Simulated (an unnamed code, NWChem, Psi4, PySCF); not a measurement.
Timings for C3H3N

C3H3N (SMILES [C-]#[N+]C=C) has 7 atoms, and is taken here as neutral and with spin multiplicity 1.

Neighbour distances: C–N 1.17 to 1.36 Å, C–C 1.33 Å, C–H 1.07 to 1.08 Å. Single points, run with NWChem 7.3.0. Each one ran with 1 thread of an AMD EPYC 9R45 (Zen 5).

Method  Basis                    Energy (hartree)  HOMO–LUMO gap (eV)  Dipole (D)  Wall time  Notes
BLYP    def2-SVP (71 functions)  −170.60864        –                   –           14 s       also forces
HF      def2-SVP (71 functions)  −169.60983        –                   3.19        4.8 s      also forces
PBE0    def2-SVP (71 functions)  −170.46149        6.89                3.49        14 s       also forces
B2PLYP  6-31G** (71 functions)   −170.61766        –                   –           12 s       4 frozen orbitals

At the same numerical settings on the same kind of machine, PBE0/def2-SVP took about as long as BLYP/def2-SVP. No ratio to BLYP/def2-SVP is drawn for B2PLYP/6-31G**, since the runs differ in settings.

The geometry is the same as above. Single points, computed with Psi4 1.11. Settings: 6-311+G** (106 functions).

Method   Energy (hartree)  Correlation energy (hartree)  HOMO–LUMO gap (eV)  Dipole (D)  Hardware                                               Notes
HSE06    −170.64634        –                             5.97                3.52        1 thread, Intel Xeon Platinum 8488C (Sapphire Rapids)
CCSD(T)  −170.39517        −0.61446                      –                   –           1 thread, Intel Xeon 6975P-C (Granite Rapids)          4 frozen orbitals

Another geometry was used too. Neighbour distances: C–N 1.18 to 1.37 Å, C–C 1.33 Å, C–H 1.09 Å. NMR calculations, computed with PySCF 2.14.0 (with in-house routines). Settings: pcSseg-2 (186 functions); density fitting. Each run used 1 thread of an Intel Xeon Platinum 8488C (Sapphire Rapids).

Method  Mean C shielding (ppm)  Mean H shielding (ppm)  HOMO–LUMO gap (eV)
PBE     29.8                    25.41                   4.65
PBE0    31.4                    25.45                   6.71

Neighbour distances: C–N 1.17 to 1.36 Å, C–C 1.33 Å, C–H 1.07 to 1.08 Å. Single point, run with the unnamed code. Settings: def2-SVP (71 functions); no search from other starts. r²SCAN-D4 result: energy −170.56173 hartree.

The CCSD(T)/6-311+G** run was launched with:
    psi4 c3h3n.dat c3h3n.out -n 1

Each time is the wall time of a single run on a shared host, where other jobs can slow it. The unnamed code was a development build of December 2026. Results belong to these settings; their convergence is not shown here.
